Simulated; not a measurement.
# How long does PBE0 take for Mg7S6Cl2?

Mg7S6Cl2 has 15 atoms, and is taken here with a charge of −1 and with spin multiplicity 2. A run at the PBE0-D4/def2-SVP level (270 basis functions) needed 57 s, on 4 threads of an Arm Neoverse V1. Every run below took under a minute.

Neighbour distances: Mg–Cl 2.35 to 2.95 Å, Mg–S 2.29 to 2.63 Å, Mg–Mg 3.10 to 3.48 Å. Single points, computed with an electronic-structure code. Settings: def2-SVP (270 functions); unrestricted; no search from other starts. Each one ran with 4 threads of an Arm Neoverse V1.
- PBE-D4 (started from an earlier run): 26 s; energy −4707.29305 hartree
- PBE0-D4: 57 s; energy −4707.70663 hartree

No cost ratio is given, since the runs differ in settings.

The PBE0-D4 run was launched with `dft run in.yaml --threads 4 --pin off --events-out ev --progress --plain --max-ram 6963MiB`.

Each time is the wall time of a single run on a shared host, where other jobs can slow it. The program was a development build of December 2026, and later builds may differ in speed. Results belong to these settings; their convergence is not shown here.
